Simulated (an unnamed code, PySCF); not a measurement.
# What CCSD(T) cost for C5H7Cl

C5H7Cl (SMILES C=CC=C(C)Cl) has 13 atoms, and is taken here as neutral and with spin multiplicity 1. A run at the CCSD(T)/def2-SVP level (123 basis functions) needed 52 s in the unnamed code, on 2 threads of an Intel Xeon at 2.5 GHz (Skylake/Cascade Lake).

Neighbour distances: C–Cl 1.76 Å, C–C 1.34 to 1.49 Å, C–H 1.09 to 1.10 Å. Single points, run with the unnamed code. Each one ran with 2 threads of an Intel Xeon at 2.5 GHz (Skylake/Cascade Lake).
- PBE0 (def2-SVPD, 183 functions; also forces): 17 s; energy −654.25232 hartree, HOMO–LUMO gap 5.51 eV, dipole 1.63 D
- MP2 (def2-TZVPP, 295 functions; 10 frozen orbitals): 41 s; energy −653.97223 hartree, correlation energy −1.00946 hartree
- CCSD(T) (def2-SVP, 123 functions; 10 frozen orbitals): 52 s; energy −653.49489 hartree, correlation energy −0.90328 hartree

No ratio to PBE0/def2-SVPD is drawn for MP2/def2-TZVPP or CCSD(T)/def2-SVP, since the runs differ in settings.

Another geometry was used too. Neighbour distances: C–Cl 1.75 Å, C–C 1.34 to 1.49 Å, C–H 1.09 to 1.10 Å. NMR calculations, run with PySCF 2.14.0 (with in-house routines). Settings: pcSseg-1 (144 functions); density fitting. Hardware for each run: 1 thread of an Intel Xeon at 2.5 GHz.
- B97-D: mean C shielding 68.8 ppm, mean H shielding 27.20 ppm, HOMO–LUMO gap 3.77 eV
- PBE0 (continuum solvent, chloroform): mean C shielding 69.2 ppm, mean H shielding 26.86 ppm, HOMO–LUMO gap 5.72 eV

Another geometry was used too. Neighbour distances: C–Cl 1.74 Å, C–C 1.33 to 1.49 Å, C–H 1.08 to 1.09 Å. Single point, computed with the unnamed code. Settings: def2-SVP (123 functions); no search from other starts. r²SCAN-D4 took 2.0 s on 2 threads of an Intel Xeon at 2.7 GHz. Result: energy −654.47151 hartree.

The CCSD(T)/def2-SVP run was launched with `dft run input.yaml --threads 2 --pin off --max-ram 5220MiB --events-out events.jsonl --progress --plain --runs-dir runs`.

Each time is the wall time of a single run on a shared host, where other jobs can slow it. The times of the unnamed code are those of a development build of December 2026. Unless noted, its times include a search for a lower state from other starts. The results hold for the settings shown, and need not be converged.
